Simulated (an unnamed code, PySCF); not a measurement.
# Timings for C6H7N: CCSD(T) and more

C6H7N (SMILES C=C1CC(C#N)C1) has 14 atoms, and is taken here as neutral and with spin multiplicity 1. A run at the CCSD(T)/def2-TZVPP level (315 basis functions) finished in 6.0 s in the unnamed code, on one NVIDIA H100 GPU and 2 threads of an AMD EPYC 7R13 (Zen 3).

Neighbour distances: C–N 1.15 Å, C–C 1.32 to 1.56 Å, C–H 1.08 to 1.09 Å. Single points, run with the unnamed code. Each one ran with one NVIDIA H100 GPU and 2 threads of an AMD EPYC 7R13 (Zen 3).

| Method | Basis | Energy (hartree) | Correlation energy (hartree) | HOMO–LUMO gap (eV) | Dipole (D) | Wall time | Notes |
| --- | --- | --- | --- | --- | --- | --- | --- |
| LDA | def2-TZVPP (315 functions) | −285.03021 | – | 5.19 | – | 1.6 s |  |
| BLYP-D4 | def2-TZVPP (315 functions) | −287.54867 | – | 5.22 | – | 1.8 s |  |
| B97M-V | def2-TZVPP (315 functions) | −287.64529 | – | 5.71 | – | 2.4 s |  |
| r²SCAN-D4 | def2-TZVPP (315 functions) | −287.47108 | – | 5.69 | 3.95 | 2.0 s | also forces |
| HSE06-D4 | def2-TZVPP (315 functions) | −287.28684 | – | 6.58 | – | 1.9 s |  |
| PBE0-D4 | def2-TZVPP (315 functions) | −287.30399 | – | 7.36 | – | 1.7 s |  |
| ωB97X-V | def2-TZVPP (315 functions) | −287.56132 | – | 11.90 | – | 2.2 s |  |
| PBE-QIDH | def2-TZVPP (315 functions) | −287.24856 | – | – | – | 2.4 s | 7 frozen orbitals |
| MP2 | def2-QZVPP (609 functions) | −287.01503 | −1.22160 | – | – | 3.5 s | 7 frozen orbitals |
| RPA@PBE | def2-TZVPP (315 functions) | −287.55945 | −1.84227 | – | – | 2.9 s | 7 frozen orbitals |
| CCSD(T) | def2-TZVPP (315 functions) | −287.02493 | −1.24338 | – | – | 6.0 s | 7 frozen orbitals |

No ratio to LDA/def2-TZVPP is drawn for the higher levels, because of different settings or a GPU on a shared host.

Another geometry was used too. Neighbour distances: C–N 1.14 Å, C–C 1.32 to 1.55 Å, C–H 1.08 to 1.09 Å. Single points, run with PySCF 2.14.0. Settings: 6-31G* (112 functions).

| Method | Energy (hartree) | Correlation energy (hartree) | HOMO–LUMO gap (eV) | Dipole (D) | Hardware | Notes |
| --- | --- | --- | --- | --- | --- | --- |
| PBE | −287.14853 | – | 5.31 | 3.74 | 1 thread, Intel Xeon at 2.7 GHz |  |
| r²SCAN | −287.34667 | – | 5.73 | 3.89 | 1 thread, Intel Xeon at 2.7 GHz |  |
| B3LYP | −287.52636 | – | 7.05 | 3.81 | 1 thread, Intel Xeon at 2.7 GHz |  |
| B2PLYP | −287.20221 | – | – | – | 1 thread, Arm Neoverse V2 | 7 frozen orbitals |
| CCSD(T) | −286.66522 | −0.99067 | – | – | 1 thread, Intel Xeon at 2.7 GHz | 7 frozen orbitals |

The CCSD(T)/def2-TZVPP run was launched with `dft run in.yaml --threads 2 --pin off --events-out ev --progress --plain --max-ram 31744MiB --backend cuda --devices 0, --max-vram 18GiB`.

Times are wall-clock times, each measured once on a shared host, where other jobs can slow it. Other jobs may have used the GPU too. The unnamed code was a development build of December 2026, and later builds may differ in speed. Unless noted, its times include a search for a lower state from other starts. The results hold for the settings shown, and need not be converged.
